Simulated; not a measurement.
# What PBE and PBE0 cost for C12H5F3S5

C12H5F3S5 (SMILES Fc1cc(-c2sc(-c3sc(S)cc3F)cc2F)sc1S) has 25 atoms, and is taken here as neutral and with spin multiplicity 3, which need not be its ground state. A run at the PBE0-D4/def2-TZVP level (680 basis functions) needed 32 s, on one NVIDIA H100 GPU and 2 threads of an AMD EPYC 7R13 (Zen 3).

Neighbour distances include: C–S 1.73 to 1.75 Å, C–F 1.34 Å, C–C 1.38 to 1.44 Å, S–H 1.35 to 1.36 Å. Single points, run with an electronic-structure code. Settings: def2-TZVP (680 functions); unrestricted; no search from other starts; density fitting. Each one ran with one NVIDIA H100 GPU and 2 threads of an AMD EPYC 7R13 (Zen 3).

| Method | Energy (hartree) | Wall time | Notes |
| --- | --- | --- | --- |
| PBE-D4 | −2749.40307 | 12 s | started from an earlier run |
| PBE0-D4 | −2749.55675 | 32 s |  |

No ratio is drawn from the two times, since the runs differ in settings. A busy host probably lengthened the run of PBE-D4.

The PBE0-D4 run was launched with `dft run in.yaml --threads 2 --pin off --events-out ev --progress --plain --max-ram 32768MiB --backend cuda --devices 0, --max-vram 18GiB`.

Times are wall-clock times, each measured once on a shared host, where other jobs can slow it. Other jobs may have used the GPU too. The times of the program are those of a development build of December 2026. The results hold for the settings shown, and need not be converged.
